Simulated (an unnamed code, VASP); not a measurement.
# What PBE and HSE06 cost for Ba7Zr8SnO24

The system is a supercell of composition Ba7Zr8SnO24. A run at the HSE06 level (40 atoms, 1×1×1 shifted k mesh) took 1.8 min in the unnamed code, on 7 threads of an Arm Neoverse V2.

Cell: 40 atoms, edges of 8.362 Å, angles of 90°, 14.62 Å³ per atom. Single points with forces, populations and analysis of states, run with the unnamed code. Settings: a 1×1×1 shifted k mesh; no spin polarisation; symmetry off.

| Method | Basis | Gap (eV) | Largest force (eV/Å) | Wall time | Hardware |
| --- | --- | --- | --- | --- | --- |
| PBE | PAW, 420 eV | 3.77 | 0.262 | 23 s | 2 threads, AMD EPYC 7R13 (Zen 3) |
| r²SCAN | PAW, 500 eV | 4.19 | 0.164 | 42 s | 2 threads, AMD EPYC 7R13 (Zen 3) |
| HSE06 | PAW, 420 eV | 5.00 | 0.235 | 1.8 min | 7 threads, Arm Neoverse V2 |
| PBE0 | PAW, 420 eV | 5.76 | 0.222 | 22 s | 1 × NVIDIA H100 + 2 threads, AMD EPYC 7R13 (Zen 3) |

No ratio to PBE is drawn for r²SCAN, HSE06 or PBE0, since the runs differ in hardware or settings. From PBE to HSE06 the gap goes from 3.77 to 5.00 eV.

The cell is the same as above. Single points with forces and stress, computed with VASP 6.6.1. Settings: no spin polarisation. Hardware for each run: 1 MPI rank on an AMD EPYC (Zen 5).

| Method | Basis | k mesh | Gap (eV) | Pressure (GPa) | Largest force (eV/Å) | Notes |
| --- | --- | --- | --- | --- | --- | --- |
| PBEsol | PAW (Ba_sv, O, Sn_d, Zr_sv), 520 eV | 1×1×1 shifted | 3.68 | 0.7 | 0.079 | symmetry off |
| r²SCAN | PAW (Ba_sv, O, Sn_d, Zr_sv), 580 eV | 1×1×1 shifted | 4.17 | 3.4 | 0.169 | symmetry off |
| HSE06 | PAW (Ba_sv, O, Sn_d, Zr_sv), 520 eV | 1×1×1 | 4.38 | 2.8 | 1.379 | PRECFOCK = Fast |

r²SCAN and HSE06 include a first step with PBE.

The HSE06 (unnamed code) run was launched with `dft run in.yaml --threads 7 --pin off --max-ram 13300MiB --runs-dir r --events-out ev --progress --plain`.

Times are wall-clock times, each measured once on a host shared with other jobs, which makes it rough. Other jobs may have used the GPU too. The unnamed code was a development build of December 2026, and later builds may differ in speed. Gaps lie between the cell's highest filled and lowest empty level on the k mesh. The 1×1×1 mesh is coarse, and a denser one would cost more. The results hold for the settings shown, and need not be converged.
